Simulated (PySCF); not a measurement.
# H7S2O: results and run times by method

H7S2O (SMILES S.S.[OH3+]) has 10 atoms, and is taken here with a charge of +1 and with spin multiplicity 1. An NMR calculation at the PBE0/pcSseg-2 level (220 basis functions) finished in 27 s in PySCF, on 1 thread of an Arm Neoverse V1. Every run below took under a minute.

Neighbour distances: S–H 1.35 Å, O–H 0.97 to 1.05 Å. No bond of normal length joins H3O, H2S and H2S, which come within 1.94 Å. TDDFT calculation with polarisability, run with PySCF 2.14.0 (with in-house routines). Settings: def2-SVPD (133 functions); density fitting. CAM-B3LYP (6 singlets and 2 triplets) took 10 s on 1 thread of an Arm Neoverse V1. Result: lowest singlet excitation 6.90 eV, HOMO–LUMO gap 10.16 eV.

The geometry is the same as above. NMR calculation with field gradients, computed with PySCF 2.14.0 (with in-house routines). Settings: pcSseg-2 (220 functions); density fitting. PBE0 took 27 s on 1 thread of an Arm Neoverse V1. Result: mean H shielding 24.56 ppm, HOMO–LUMO gap 8.17 eV.

Times are wall-clock times, each measured once on a shared host, where other jobs can slow it. The results hold for the settings shown, and need not be converged.
